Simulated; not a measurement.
# Timings for Ta23GaO59: PBEsol, HSE06 and more

The system is a supercell of composition Ta23GaO59 with a charge of −1 per cell. A run at the HSE06 level (83 atoms, 1×1×1 k mesh) finished in 81 s, on one NVIDIA H100 GPU and 4 threads of an AMD EPYC 7R13 (Zen 3), building on an earlier run. Every run below took under five minutes.

Cell: 83 atoms, edges of 13.272, 13.272 and 10.709 Å, angles of 90°, 90° and 50.9°, 17.63 Å³ per atom. Single points with forces, run with an electronic-structure code. Settings: a 1×1×1 k mesh; spin-polarised; total moment held. Hardware for each run: one NVIDIA H100 GPU and 4 threads of an AMD EPYC 7R13 (Zen 3).
- PBEsol (plane waves to 420 eV with PAW (an earlier set); started from an earlier run): 8.8 s; gap 0.56 eV, largest force 0.029 eV/Å, net moment 1.00 μB
- r²SCAN (plane waves to 500 eV with PAW (an earlier set)): 8.6 s; gap 0.96 eV, largest force 0.272 eV/Å, net moment 1.00 μB
- HSE06 (plane waves to 420 eV with PAW (an earlier set); started from an earlier run; also populations, field gradients and analysis of states): 81 s; gap 1.49 eV, largest force 0.490 eV/Å, net moment 1.00 μB

No ratio to PBEsol is drawn for r²SCAN or HSE06, since the runs differ in settings. The gap is 0.93 eV wider with HSE06 than with PBEsol.

Times are wall-clock times, each measured once on a shared host, where other jobs can slow it. Other jobs may have used the GPU too. The program was a development build of December 2026, and later builds may differ in speed. With spin, its times can include a search for a lower state. Gaps lie between the cell's highest filled and lowest empty level on the k mesh. The results hold for the settings shown, and need not be converged.
